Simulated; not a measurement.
H2SeS2: results and run times by method

H2SeS2 (SMILES S[Se]S) has 5 atoms, and is taken here as neutral and with spin multiplicity 3, which need not be its ground state. A run at the PBE0/def2-TZVPD level (167 basis functions) needed 31 s, on 2 threads of an AMD EPYC (Zen 3). Every run below took under a minute.

Neighbour distances: Se–S 2.19 Å, S–H 1.35 Å. Single point, computed with an electronic-structure code. Settings: def2-TZVPD (167 functions); unrestricted. PBE0 took 31 s on 2 threads of an AMD EPYC (Zen 3). Result: energy −3198.49841 hartree.

Another geometry was used too. Neighbour distances: Se–S 2.18 Å, S–H 1.34 Å. Single point, computed with an electronic-structure code. Settings: def2-SVP (78 functions); unrestricted; no search from other starts. r²SCAN-D4 took 5.4 s on 2 threads of an AMD EPYC (Zen 3). Result: energy −3198.41810 hartree.

The PBE0/def2-TZVPD run was launched with:
    dft run input.yaml --threads 2 --pin off --max-ram 4350MiB --events-out events.jsonl --progress --plain --runs-dir runs

Times are wall-clock times, each measured once on a host shared with other jobs, which makes it rough. The program was a development build of December 2026, and later builds may differ in speed. Unless noted, its times include a search for a lower state from other starts. The results hold for the settings shown, and need not be converged.
